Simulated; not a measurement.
# Timings for SiN3H5: PBE, CCSD(T) and more

SiN3H5 has 9 atoms, and is taken here as neutral and with spin multiplicity 1. A run at the CCSD(T)/def2-TZVPP level (205 basis functions) needed 37 s, on 4 threads of an Arm Neoverse V2. Every run below took under a minute.

Neighbour distances: Si–N 1.58 to 1.69 Å, N–H 1.00 to 1.01 Å. The geometry need not be a minimum. Single points, run with an electronic-structure code. Each run used 4 threads of an Arm Neoverse V2.

| Method | Basis | Energy (hartree) | Correlation energy (hartree) | HOMO–LUMO gap (eV) | Wall time | Notes |
| --- | --- | --- | --- | --- | --- | --- |
| BLYP-D4 | def2-TZVPP (205 functions) | −456.85855 | – | – | 1.1 s |  |
| PBE-D4 | def2-TZVPP (205 functions) | −456.55357 | – | – | 1.1 s |  |
| B97M-V | def2-TZVPP (205 functions) | −456.79361 | – | – | 4.3 s |  |
| r²SCAN-D4 | def2-TZVPP (205 functions) | −456.78134 | – | – | 2.0 s |  |
| B3LYP-D4 | def2-TZVPP (205 functions) | −456.93095 | – | – | 1.5 s |  |
| PBE0-D4 | def2-TZVPP (205 functions) | −456.58608 | – | 6.44 | 1.4 s |  |
| ωB97M-V | def2-TZVPP (205 functions) | −456.81649 | – | – | 4.5 s |  |
| B2PLYP | def2-TZVPP (205 functions) | −456.65105 | – | – | 2.6 s | 8 frozen orbitals |
| MP2 | def2-QZVPP (391 functions) | −456.15282 | −0.80423 | – | 9.0 s | 8 frozen orbitals |
| RPA@PBE | def2-TZVPP (205 functions) | −456.47502 | −1.19072 | – | 3.4 s | 8 frozen orbitals |
| CCSD(T) | def2-TZVPP (205 functions) | −456.13230 | −0.80224 | – | 37 s | 8 frozen orbitals |

At the same numerical settings on the same kind of machine, B2PLYP/def2-TZVPP took about 2.4 times as long as PBE-D4/def2-TZVPP, RPA@PBE/def2-TZVPP about 3.1 times and CCSD(T)/def2-TZVPP about 33 times. No ratio to PBE-D4/def2-TZVPP is drawn for MP2/def2-QZVPP, since the runs differ in settings.

The CCSD(T)/def2-TZVPP run was launched with `dft run in.yaml --threads 4 --pin off --events-out ev --progress --plain --max-ram 9574MiB`.

Each time is the wall time of a single run on a shared host, where other jobs can slow it. The program was a development build of December 2026, and later builds may differ in speed. Unless noted, its times include a search for a lower state from other starts. Results belong to these settings; their convergence is not shown here.
